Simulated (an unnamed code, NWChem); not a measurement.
# How long does MP2 take for C8H18?

C8H18 (SMILES CCC(CC)C(C)C) has 26 atoms, and is taken here as neutral and with spin multiplicity 1. A run at the MP2/cc-pVTZ level (484 basis functions) took 30 s in the unnamed code, on 4 threads of an Intel Xeon at 2.5 GHz (Skylake/Cascade Lake).

Neighbour distances: C–C 1.53 to 1.55 Å, C–H 1.09 to 1.10 Å. Single points, run with the unnamed code. Each run used 4 threads of an Intel Xeon at 2.5 GHz (Skylake/Cascade Lake).

| Method | Basis | Energy (hartree) | Dipole (D) | Wall time | Notes |
| --- | --- | --- | --- | --- | --- |
| PBE-D4 | def2-TZVPP | −315.37177 | 0.14 | 16 s | also forces |
| r²SCAN-D4 | def2-TZVPP | −315.61645 | 0.13 | 27 s | also forces |
| B3LYP-D4 | def2-TZVPP | −315.86509 | 0.14 | 47 s | also forces |
| PBE0-D4 | def2-TZVPP | −315.43680 | 0.14 | 31 s | also forces |
| ωB97M-V | def2-TZVPP | −315.62296 | 0.13 | 52 s | also forces |
| B2PLYP | def2-TZVPP | −315.49999 | – | 39 s |  |
| MP2 | cc-pVTZ (484 functions) | −314.96097 | – | 30 s |  |

On like hardware and at like settings, r²SCAN-D4/def2-TZVPP took about 1.7 times as long as PBE-D4/def2-TZVPP, and ωB97M-V/def2-TZVPP about 3.3 times. No ratio to PBE-D4/def2-TZVPP is drawn for B2PLYP/def2-TZVPP or MP2/cc-pVTZ, since the runs differ in settings.

Another geometry was used too. Neighbour distances: C–C 1.52 to 1.54 Å, C–H 1.09 to 1.10 Å. Single point, run with the unnamed code. Settings: STO-3G (58 functions). CCSD(T) (8 frozen orbitals) took 2.7 s on 1 thread of an Arm Neoverse V2. Result: energy −310.32703 hartree, correlation energy −0.55510 hartree.

The geometry is the same as just above. Single points with forces, run with NWChem 7.3.0.

| Method | Basis | Energy (hartree) | Correlation energy (hartree) | HOMO–LUMO gap (eV) | Dipole (D) | Notes |
| --- | --- | --- | --- | --- | --- | --- |
| r²SCAN | 6-31G** | −315.50645 | – | – | – |  |
| HF | def2-SVP (202 functions) | −313.20484 | – | – | 0.09 |  |
| TPSSh | def2-SVP (202 functions) | −315.50817 | – | 9.18 | 0.10 |  |
| MP2 | 3-21G (108 functions) | −312.44161 | −0.74313 | – | – | 8 frozen orbitals |

No ratio to r²SCAN/6-31G** is drawn for TPSSh/def2-SVP or MP2/3-21G, since the runs differ in hardware and settings.

The MP2/cc-pVTZ run was launched with `dft run input.yaml --threads 4 --pin off --max-ram 11264MiB --backend cpu --events-out ev --progress --plain --runs-dir out`.

Times are wall-clock times, each measured once on a host shared with other jobs, which makes it rough. The times of the unnamed code are those of a development build of December 2026. Unless noted, its times include a search for a lower state from other starts. The results hold for the settings shown, and need not be converged.
